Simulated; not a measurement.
Sn5As3: results and run times by method

The system is a crystal of composition Sn5As3. A run at the r²SCAN level (16 atoms, 6×6×6 k mesh) needed 1.8 min, on 1 thread of an Intel Xeon 6975P-C (Granite Rapids). Every run below took under ten minutes.

Starting cell: 16 atoms, space group P6_3/mcm, edges of 8.695, 8.695 and 6.397 Å, angles of 90°, 90° and 120°, 26.18 Å³ per atom. Relaxation of cell and atoms, run with an electronic-structure code. Settings: plane waves to 420 eV with PAW; a 6×6×6 k mesh; no spin polarisation. PBE took 9.2 min on 1 thread of an Intel Xeon 6975P-C (Granite Rapids). Result: relaxed volume 27.14 Å³/atom, no gap.

Another cell: 16 atoms, space group P6_3/mcm, edges of 8.946, 8.946 and 6.266 Å, angles of 90°, 90° and 120°, 27.14 Å³ per atom. Single point with forces and stress, computed with an electronic-structure code. Settings: plane waves to 500 eV with PAW; a 6×6×6 k mesh; no spin polarisation. r²SCAN took 1.8 min on 1 thread of an Intel Xeon 6975P-C (Granite Rapids). Result: no gap, pressure −1.1 GPa, largest force 0.069 eV/Å.

The r²SCAN run was launched with:
    dft run input.yaml --threads 1 --pin off --max-ram 2560MiB --backend cpu --events-out ev --progress --plain --runs-dir out

Each time is the wall time of a single run on a shared host, where other jobs can slow it. The times of the program are those of a development build of December 2026. The results hold for the settings shown, and need not be converged.
